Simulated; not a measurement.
# The cost of calculations on TiS2

TiS2 has 3 atoms, and is taken here with a charge of +1 and with spin multiplicity 2. A run at the CCSD(T)/def2-TZVPP level (148 basis functions) took 18 s, on 4 threads of an Intel Xeon Platinum 8375C (Ice Lake), building on an earlier run. Every run below took under a minute.

Neighbour distances: Ti–S 2.29 Å, S–S 2.00 Å. Single points, run with an electronic-structure code. Settings: unrestricted; no search from other starts. Each one ran with 4 threads of an Intel Xeon Platinum 8375C (Ice Lake).

| Method | Basis | Energy (hartree) | Correlation energy (hartree) | Wall time | Notes |
| --- | --- | --- | --- | --- | --- |
| BLYP-D4 | def2-TZVP (119 functions) | −1645.67608 | – | 2.0 s | started from an earlier run |
| PBE-D4 | def2-TZVP (119 functions) | −1645.08230 | – | 1.6 s | started from an earlier run |
| r²SCAN-D4 | def2-TZVP (119 functions) | −1645.55051 | – | 7.0 s | started from an earlier run |
| HF | def2-TZVP (119 functions) | −1643.32532 | – | 1.7 s | started from an earlier run |
| B3LYP-D4 | 6-31G (53 functions) | −1645.46881 | – | 2.0 s |  |
| CAM-B3LYP-D4 | def2-TZVP (119 functions) | −1645.66927 | – | 5.5 s | started from an earlier run |
| r²SCAN0-D4 | def2-TZVP (119 functions) | −1645.51103 | – | 8.5 s | started from an earlier run |
| MP2 | def2-TZVP (119 functions) | −1643.89500 | −0.56968 | 1.6 s | 15 frozen orbitals; started from an earlier run |
| RPA@PBE | def2-TZVP (119 functions) | −1644.25115 | −1.06218 | 2.1 s | 15 frozen orbitals; started from an earlier run |
| CCSD(T) | def2-TZVPP (148 functions) | −1644.03952 | −0.71048 | 18 s | 15 frozen orbitals; started from an earlier run |

No ratio to PBE-D4/def2-TZVP is drawn for the higher levels, because of different settings or a start from an earlier run. ⟨S²⟩ of the unrestricted determinant reaches 1.76, against 0.75 for a pure spin state. The T1 diagnostic reaches 0.047, so coupled cluster is less dependable here than usual.

The CCSD(T)/def2-TZVPP run was launched with `dft run in.yaml --threads 4 --pin off --events-out ev --progress --plain --max-ram 3916MiB`.

Times are wall-clock times, each measured once on a host shared with other jobs, which makes it rough. The times of the program are those of a development build of December 2026. The results hold for the settings shown, and need not be converged.
